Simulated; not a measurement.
# Timings for CHOS2: PBE, CCSD(T) and more

CHOS2 has 5 atoms, and is taken here with a charge of −1 and with spin multiplicity 1. A run at the CCSD(T)/def2-TZVPPD level (196 basis functions) needed 64 s, on 2 threads of an Arm Neoverse V2. Every run below took under five minutes.

Neighbour distances: S–O 1.52 Å, C–S 1.61 to 1.73 Å, S–H 1.35 Å. Single points, run with an electronic-structure code. Settings: def2-TZVPPD (196 functions). Each run used 2 threads of an Arm Neoverse V2.
- PBE-D4: 2.4 s; energy −909.93336 hartree
- r²SCAN-D4: 4.8 s; energy −910.27342 hartree
- B3LYP-D4: 3.2 s; energy −910.42243 hartree
- PBE0-D4: 3.2 s; energy −909.97945 hartree, HOMO–LUMO gap 4.46 eV
- ωB97M-V: 10 s; energy −910.30236 hartree
- CCSD(T) (12 frozen orbitals): 64 s; energy −909.22090 hartree, correlation energy −0.83163 hartree

On like hardware and at like settings, r²SCAN-D4 took about 2.0 times as long as PBE-D4, ωB97M-V about 4.2 times and CCSD(T) about 26 times.

The CCSD(T) run was launched with `dft run in.yaml --threads 2 --pin off --events-out ev --progress --plain --max-ram 4352MiB`.

Times are wall-clock times, each measured once on a host shared with other jobs, which makes it rough. The times of the program are those of a development build of December 2026. Unless noted, its times include a search for a lower state from other starts. Results belong to these settings; their convergence is not shown here.
